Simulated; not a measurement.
# What PBE and MP2 cost for Si5Se5

Si5Se5 has 10 atoms, and is taken here as neutral and with spin multiplicity 1. A run at the MP2/def2-SVP level (250 basis functions) finished in 29 s, on 6 threads of an Intel Xeon at 2.5 GHz, building on an earlier run. Every run below took under five minutes.

Neighbour distances: Si–Se 2.11 to 2.73 Å, Si–Si 2.43 to 2.76 Å. Single points, computed with an electronic-structure code. Settings: no search from other starts. Each run used 6 threads of an Intel Xeon at 2.5 GHz.
- LDA (def2-TZVP, 425 functions; started from an earlier run): 14 s; energy −13432.74589 hartree, HOMO–LUMO gap 1.60 eV
- PBE-D4 (def2-TZVP, 425 functions; started from an earlier run; also forces): 27 s; energy −13453.05361 hartree, HOMO–LUMO gap 1.66 eV, dipole 4.07 D
- r²SCAN-D4 (def2-TZVP, 425 functions; started from an earlier run): 46 s; energy −13455.33407 hartree, HOMO–LUMO gap 1.88 eV
- HF (STO-3G, 135 functions): 5.0 s; energy −13295.99702 hartree, HOMO–LUMO gap 8.72 eV
- PBE0-D4 (def2-TZVP, 425 functions; started from an earlier run): 80 s; energy −13453.53212 hartree, HOMO–LUMO gap 3.10 eV
- MP2 (def2-SVP, 250 functions; 70 frozen orbitals; started from an earlier run): 29 s; energy −13443.68720 hartree, correlation energy −1.63669 hartree

No ratio to PBE-D4/def2-TZVP is drawn for r²SCAN-D4/def2-TZVP, PBE0-D4/def2-TZVP or MP2/def2-SVP, since the runs differ in settings.

The MP2/def2-SVP run was launched with `dft run in.yaml --threads 6 --pin off --events-out ev --progress --plain --max-ram 7833MiB`.

Times are wall-clock times, each measured once on a host shared with other jobs, which makes it rough. The program was a development build of December 2026, and later builds may differ in speed. The results hold for the settings shown, and need not be converged.
